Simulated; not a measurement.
# The cost of calculations on CrIn31P32

The system is a supercell of composition CrIn31P32. A run at the HSE06 level (64 atoms, 1×1×1 shifted k mesh) finished in 4.8 min, on one NVIDIA GB300 GPU and 8 threads of an Arm Neoverse V2. Every run below took under five minutes.

Cell: 64 atoms, edges of 11.756 Å, angles of 90°, 25.39 Å³ per atom. Single point with forces, populations and analysis of states, run with an electronic-structure code. Settings: plane waves to 420 eV with PAW; a 1×1×1 shifted k mesh; spin-polarised; symmetry off; total moment held. HSE06 took 4.8 min on one NVIDIA GB300 GPU and 8 threads of an Arm Neoverse V2. Result: largest force 0.957 eV/Å.

At one k point in this cell, the results of HSE06 may be off. The forces show that the atoms are well away from equilibrium.

Starting cell: 64 atoms, edges of 11.756 Å, angles of 90°, 25.39 Å³ per atom. Its atoms' positions may differ from those above. Relaxation of the atoms, computed with an electronic-structure code. Further output: populations. Settings: plane waves to 420 eV with PAW; a 1×1×1 shifted k mesh; spin-polarised; symmetry off. PBEsol took 7.7 s on one NVIDIA GB200 GPU and 8 threads of an Arm Neoverse V2. Result: gap 0.44 eV, net moment 3.00 μB.

The HSE06 run was launched with `dft run in.yaml --threads 8 --pin off --max-ram 118750MiB --runs-dir r --events-out ev --progress --plain --backend cuda --devices 0,`.

Each time is the wall time of a single run on a shared host, where other jobs can slow it. Other jobs may have used the GPU too. The times of the program are those of a development build of December 2026. With spin, its times can include a search for a lower state. Gaps lie between the cell's highest filled and lowest empty level on the k mesh. The results hold for the settings shown, and need not be converged.
